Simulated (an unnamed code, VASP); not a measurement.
# NaSnN at 4 levels of theory: results, times and hardware

The system is a crystal of composition NaSnN.

Cell: 6 atoms, space group P6_3mc, edges of 3.367, 3.367 and 11.015 Å, angles of 90°, 90° and 120°, 18.02 Å³ per atom. Single points, run with the unnamed code. Settings: a 9×9×4 k mesh; no spin polarisation. Each run used 1 thread of an Arm Neoverse V2.
- LDA (plane waves to 420 eV with PAW; also forces, stress, bands on a path, DOS, Bader charges, populations and fields on a grid): 1.8 min; gap 0.91 eV, pressure −5.1 GPa, largest force 0.458 eV/Å
- PBE (plane waves to 420 eV with PAW; also forces, stress, bands on a path, DOS, Bader charges, populations and fields on a grid): 1.8 min; gap 0.94 eV, pressure 0.0 GPa, largest force 0.001 eV/Å
- r²SCAN (plane waves to 500 eV with PAW; started from an earlier run; also analysis of states): 31 s; gap 1.35 eV

No ratio to PBE is drawn for r²SCAN, since the runs differ in settings.

Another cell: 6 atoms, space group P6_3mc, edges of 3.331, 3.331 and 10.881 Å, angles of 90°, 90° and 120°, 17.43 Å³ per atom. Single point with forces, stress and fields on a grid, run with VASP 6.6.1. Settings: plane waves to 520 eV with PAW (N, Na_pv, Sn_d); a 6×6×2 k mesh; no spin polarisation. PBE0 result: gap 2.36 eV, pressure −0.7 GPa, largest force 0.223 eV/Å.

Each step of the PBE0 run was launched with `mpirun -np 4 vasp_std > vasp.out`.

Each time is the wall time of a single run on a shared host, where other jobs can slow it. The times of the unnamed code are those of a development build of December 2026. Gaps are read on the k mesh, which can miss the band edges. The results hold for the settings shown, and need not be converged.
